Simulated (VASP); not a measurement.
How long does r²SCAN take for HfNi2In?

The system is a crystal of composition HfNi2In. A run at the r²SCAN level (4 atoms, 7×7×4 k mesh) finished in 10 min in VASP, with 1 MPI rank on an AMD EPYC 7R13 (Zen 3).

Cell: 4 atoms, space group P4/mmm, edges of 3.226, 3.226 and 6.210 Å, angles of 90°, 16.15 Å³ per atom. Single points with forces, stress and populations, computed with VASP 6.6.1. Settings: spin-polarised.

Method  Basis                          k mesh  Gap (eV)  Pressure (GPa)  Largest force (eV/Å)  Wall time  Hardware
PBE     PAW (Hf_pv, In_d, Ni), 520 eV  8×8×6   none      0.0             0.016                 9.5 min    1 MPI rank, AMD EPYC 7R43 (Zen 3)
r²SCAN  PAW (Hf_pv, In_d, Ni), 660 eV  7×7×4   none      −4.0            0.133                 10 min     1 MPI rank, AMD EPYC 7R13 (Zen 3)

No cost ratio is given, since the runs differ in hardware and settings. The time of r²SCAN includes a first step with PBE, which took 2.4 min.

Each step of the r²SCAN run was launched with:
    mpirun -np 1 vasp_std > vasp.out

Times are wall-clock times, each measured once on a host shared with other jobs, which makes it rough. Some runs may not have reached the lowest state. The results hold for the settings shown, and need not be converged.
